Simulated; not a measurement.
# How long does CCSD(T) take for CH3OTe?

CH3OTe has 6 atoms, and is taken here with a charge of −1 and with spin multiplicity 1. A run at the CCSD(T)/def2-TZVPPD level (187 basis functions) took 1.9 min, on 2 threads of an Arm Neoverse V1. Every run below took under five minutes.

Neighbour distances: Te–O 2.05 Å, C–O 1.38 Å, C–H 1.10 Å. Single points, computed with an electronic-structure code. Settings: def2-TZVPPD (187 functions); core potential. Hardware for each run: 2 threads of an Arm Neoverse V1.

| Method | Energy (hartree) | Correlation energy (hartree) | HOMO–LUMO gap (eV) | Wall time | Notes |
| --- | --- | --- | --- | --- | --- |
| PBE-D4 | −383.10523 | – | – | 2.2 s |  |
| r²SCAN-D4 | −383.28164 | – | – | 4.9 s |  |
| B3LYP-D4 | −383.34454 | – | – | 4.1 s |  |
| PBE0-D4 | −383.12287 | – | 3.29 | 3.7 s |  |
| ωB97M-V | −383.16668 | – | – | 15 s |  |
| CCSD(T) | −382.44659 | −0.90850 | – | 1.9 min | 6 frozen orbitals |

At the same numerical settings on the same kind of machine, r²SCAN-D4 took about 2.3 times as long as PBE-D4, ωB97M-V about 6.7 times and CCSD(T) about 54 times.

The CCSD(T) run was launched with `dft run in.yaml --threads 2 --pin off --events-out ev --progress --plain --max-ram 4352MiB`.

Times are wall-clock times, each measured once on a shared host, where other jobs can slow it. The program was a development build of December 2026, and later builds may differ in speed. Unless noted, its times include a search for a lower state from other starts. The results hold for the settings shown, and need not be converged.
